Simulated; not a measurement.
How long does CCSDT(Q) take for Ge2Si?

Ge2Si has 3 atoms, and is taken here with a charge of +1 and with spin multiplicity 2. A run at the CCSDT(Q)/cc-pVTZ level (120 basis functions) finished in 51 s, on one NVIDIA H100 GPU and 2 threads of an AMD EPYC 7R13 (Zen 3). Every run below took under five minutes.

Neighbour distances: Ge–Ge 2.30 Å, Ge–Si 2.23 Å. Single points, computed with an electronic-structure code.

Method    Basis                    Energy (hartree)  Correlation energy (hartree)  Wall time  Hardware                                            Notes
LDA       cc-pVTZ (120 functions)  −4435.78349       –                             6.5 s      1 × NVIDIA H100 + 2 threads, AMD EPYC 7R13 (Zen 3)  unrestricted
PBE       cc-pVTZ (120 functions)  −4442.47501       –                             7.5 s      1 × NVIDIA H100 + 2 threads, AMD EPYC 7R13 (Zen 3)  unrestricted
r²SCAN    cc-pVTZ (120 functions)  −4443.18758       –                             11 s       1 × NVIDIA H100 + 2 threads, AMD EPYC 7R13 (Zen 3)  unrestricted; also forces
HF        cc-pVTZ (120 functions)  −4439.42465       –                             63 s       1 thread, AMD EPYC 7R13 (Zen 3)                     unrestricted
B3LYP     cc-pVTZ (120 functions)  −4443.34598       –                             4.4 s      1 × NVIDIA H100 + 2 threads, AMD EPYC 7R13 (Zen 3)  unrestricted
HSE06     cc-pVDZ (72 functions)   −4442.43979       –                             22 s       1 thread, AMD EPYC 7R13 (Zen 3)                     unrestricted
ωB97M-V   cc-pVTZ (120 functions)  −4442.98828       –                             6.5 s      1 × NVIDIA H100 + 2 threads, AMD EPYC 7R13 (Zen 3)  unrestricted; also forces
B2PLYP    cc-pVTZ (120 functions)  −4442.29591       –                             5.5 s      1 × NVIDIA H100 + 2 threads, AMD EPYC 7R13 (Zen 3)  33 frozen orbitals; unrestricted
RPA@PBE   cc-pVTZ (120 functions)  −4439.84252       −0.48294                      6.0 s      1 × NVIDIA H100 + 2 threads, AMD EPYC 7R13 (Zen 3)  33 frozen orbitals; unrestricted
BCCD(T)   cc-pVTZ (120 functions)  −4439.72289       −0.31898                      29 s       1 × NVIDIA H100 + 2 threads, AMD EPYC 7R13 (Zen 3)  33 frozen orbitals; restricted open-shell
CCSDT(Q)  cc-pVTZ (120 functions)  −4439.72725       −0.32333                      51 s       1 × NVIDIA H100 + 2 threads, AMD EPYC 7R13 (Zen 3)  33 frozen orbitals; restricted open-shell

No ratio to PBE/cc-pVTZ is drawn for the higher levels, because of different hardware or settings or searches for a lower state. ⟨S²⟩ of the unrestricted determinant reaches 1.68, against 0.75 for a pure spin state. The T1 diagnostic reaches 0.094, so coupled cluster is less dependable here than usual.

The CCSDT(Q)/cc-pVTZ run was launched with:
    dft run in.yaml --threads 2 --pin off --events-out ev --progress --plain --max-ram 24576MiB --backend cuda --devices 0, --max-vram 18GiB

Each time is the wall time of a single run on a host shared with other jobs, which makes it rough. Other jobs may have used the GPU too. The program was a development build of December 2026, and later builds may differ in speed. Unless noted, its times include a search for a lower state from other starts. The results hold for the settings shown, and need not be converged.
